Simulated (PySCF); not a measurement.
What BLYP and CAM-B3LYP cost for Hg4O4

Hg4O4 has 8 atoms, and is taken here as neutral and with spin multiplicity 1. A run at the CAM-B3LYP level (184 basis functions) took 17 s in PySCF, on 4 threads of an Intel Xeon 6975P-C (Granite Rapids), building on an earlier run. Every run below took under a minute.

Neighbour distances: Hg–Hg 3.14 Å, Hg–O 2.31 Å. Single points with forces, run with PySCF 2.14.0. Settings: Hg def2-SVP with ECP60, O def2-SVP (184 functions); density fitting; started from an earlier run. Each one ran with 4 threads of an Intel Xeon 6975P-C (Granite Rapids).

Method     Energy (hartree)  HOMO–LUMO gap (eV)  Wall time
BLYP       −914.20151        0.51                14 s
M06-L      −914.66419        0.86                17 s
CAM-B3LYP  −913.96906        4.33                17 s
ωB97X      −914.27672        6.14                18 s

No ratio to BLYP is drawn for M06-L, CAM-B3LYP or ωB97X, because of a start from an earlier run.

The CAM-B3LYP run was launched with:
    OMP_NUM_THREADS=4 python run.py

Times are wall-clock times, each measured once on a shared host, where other jobs can slow it. The results hold for the settings shown, and need not be converged.
